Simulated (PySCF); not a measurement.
# C4H7FS2: results and run times by method

C4H7FS2 (SMILES FC1CCSCS1) has 14 atoms, and is taken here as neutral and with spin multiplicity 1. A run at the CAM-B3LYP/def2-TZVP level (271 basis functions) took 63 s in PySCF, on 1 thread of an AMD EPYC.

Neighbour distances: C–S 1.80 to 1.82 Å, C–F 1.37 Å, C–C 1.52 Å, C–H 1.10 Å. NMR calculation, run with PySCF 2.14.0 (with in-house routines). Settings: pcSseg-1 (168 functions); density fitting; continuum solvent, chloroform. ωB97X-D took 58 s on 1 thread of an AMD EPYC. Result: mean C shielding 139.1 ppm, mean H shielding 28.20 ppm, HOMO–LUMO gap 10.55 eV.

The geometry is the same as above. Single point, computed with PySCF 2.14.0 (with in-house routines). Settings: def2-TZVP (271 functions); density fitting; continuum solvent, chloroform. CAM-B3LYP took 63 s on 1 thread of an AMD EPYC. Result: energy −1052.89700 hartree, HOMO–LUMO gap 9.13 eV, dipole 1.84 D.

Times are wall-clock times, each measured once on a host shared with other jobs, which makes it rough. Results belong to these settings; their convergence is not shown here.
